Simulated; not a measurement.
# W6Sn at 2 levels of theory: results, times and hardware

The system is a crystal of composition W6Sn. A run at the r²SCAN level (14 atoms, 10×10×2 k mesh) finished in 2.7 min, on 1 thread of an Arm Neoverse V1. Every run below took under five minutes.

Cell: 14 atoms, space group P4/nmm, edges of 3.192, 3.192 and 24.091 Å, angles of 90°, 17.53 Å³ per atom. Single points with forces and stress, run with an electronic-structure code. Settings: no spin polarisation. Each run used 1 thread of an Arm Neoverse V1.
- PBE (plane waves to 420 eV with PAW; 6×6×1 mesh): 19 s; no gap, pressure −0.3 GPa, largest force 0.091 eV/Å
- r²SCAN (plane waves to 500 eV with PAW; 10×10×2 mesh): 2.7 min; no gap, pressure −3.8 GPa, largest force 0.308 eV/Å

No cost ratio is given, since the runs differ in settings.

The r²SCAN run was launched with `dft run input.yaml --threads 1 --pin off --max-ram 2560MiB --backend cpu --events-out ev --progress --plain --runs-dir out`.

Times are wall-clock times, each measured once on a shared host, where other jobs can slow it. The times of the program are those of a development build of December 2026. Results belong to these settings; their convergence is not shown here.
